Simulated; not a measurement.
The cost of calculations on Mg7CdTe8

The system is a periodic cell of composition Mg7CdTe8. A run at the HSE06 level (96 atoms, 1×1×1 shifted k mesh) finished in 3.7 min, on one NVIDIA GB300 GPU and 8 threads of an Arm Neoverse V2.

Cell: 96 atoms, space group P1, edges of 13.680, 15.809 and 14.860 Å, angles of 90°, 33.48 Å³ per atom. Single point with forces, populations and analysis of states, run with an electronic-structure code. Settings: plane waves to 420 eV with PAW; a 1×1×1 shifted k mesh; no spin polarisation; symmetry off. HSE06 took 3.7 min on one NVIDIA GB300 GPU and 8 threads of an Arm Neoverse V2. Result: gap 3.67 eV, largest force 0.132 eV/Å.

Starting cell: 96 atoms, space group P1, edges of 13.692, 15.810 and 14.851 Å, angles of 90°, 33.49 Å³ per atom. Relaxation of the atoms and part of the cell, computed with an electronic-structure code. Further output: populations. Settings: plane waves to 420 eV with PAW; a 1×1×1 shifted k mesh; no spin polarisation; symmetry off. PBEsol took 17 s on one NVIDIA GB300 GPU and 8 threads of an Arm Neoverse V2. Result: relaxed volume 33.48 Å³/atom, gap 2.71 eV.

The HSE06 run was launched with:
    dft run in.yaml --threads 8 --pin off --max-ram 118750MiB --runs-dir r --events-out ev --progress --plain --backend cuda --devices 0,

Times are wall-clock times, each measured once on a host shared with other jobs, which makes it rough. Other jobs may have used the GPU too. The times of the program are those of a development build of December 2026. Gaps are read on the k mesh, which can miss the band edges. Results belong to these settings; their convergence is not shown here.
